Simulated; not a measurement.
# Timings for AlSnSiH5ClF: HF and r²SCAN

AlSnSiH5ClF has 10 atoms, and is taken here as neutral and with spin multiplicity 1. A run at the r²SCAN-D4/def2-SVP level (119 basis functions) finished in 1.9 s, on 2 threads of an Intel Xeon 6975P-C (Granite Rapids). Every run below took under ten seconds.

Neighbour distances include: Sn–Cl 2.50 Å, Al–Cl 2.24 Å, Al–Si 2.40 Å, Al–F 1.66 Å. Single points, computed with an electronic-structure code. Hardware for each run: 2 threads of an Intel Xeon 6975P-C (Granite Rapids).

| Method | Basis | Energy (hartree) | HOMO–LUMO gap (eV) | Wall time | Notes |
| --- | --- | --- | --- | --- | --- |
| r²SCAN-D4 | def2-SVP (119 functions) | −1308.95737 | 3.47 | 1.9 s | no search from other starts; core potential |
| HF | STO-3G (64 functions) | −7043.53686 | – | 0.66 s |  |

No cost ratio is given, since the runs differ in settings.

The r²SCAN-D4/def2-SVP run was launched with `dft run input.yaml --threads 2 --pin off --max-ram 4350MiB --events-out events.jsonl --progress --plain --runs-dir runs`.

Each time is the wall time of a single run on a host shared with other jobs, which makes it rough. The times of the program are those of a development build of December 2026. Unless noted, its times include a search for a lower state from other starts. The results hold for the settings shown, and need not be converged.
